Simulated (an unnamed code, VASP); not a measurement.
# Timings for SnH16O8Cl4: PBE and r²SCAN

The system is a periodic cell of composition SnH16O8Cl4. A run at the r²SCAN level (58 atoms, 3×3×2 k mesh) needed 6.4 min in VASP, on one NVIDIA H100 GPU and 4 MPI ranks on an AMD EPYC 7R13 (Zen 3).

Cell: 58 atoms, space group C2/c, edges of 8.922, 8.922 and 12.677 Å, angles of 116.5°, 116.5° and 52.2°, 11.94 Å³ per atom. Single point with forces, stress and field gradients, computed with VASP 6.6.1. Settings: plane waves to 580 eV with PAW (Cl, H, O, Sn_d); a 3×3×2 k mesh; no spin polarisation. r²SCAN took 6.4 min on one NVIDIA H100 GPU and 4 MPI ranks on an AMD EPYC 7R13 (Zen 3). Result: gap 3.92 eV, pressure −2.1 GPa, largest force 0.429 eV/Å.

The time of r²SCAN includes a first step with PBE, which took 2.4 min. A busy host probably lengthened the run of r²SCAN.

Starting cell: 58 atoms, space group C2/c, edges of 8.922, 8.922 and 12.677 Å, angles of 116.5°, 116.5° and 52.2°, 11.94 Å³ per atom. Relaxation of the atoms, computed with the unnamed code. Further output: populations and field gradients. Settings: plane waves to 420 eV with PAW; a 3×3×2 k mesh; no spin polarisation; PBE. Result: gap 3.36 eV.

Each step of the r²SCAN run was launched with `mpirun -np 4 vasp_std > vasp.out`.

Each time is the wall time of a single run on a host shared with other jobs, which makes it rough. Other jobs may have used the GPU too. Gaps are read on the k mesh, which can miss the band edges. Results belong to these settings; their convergence is not shown here.
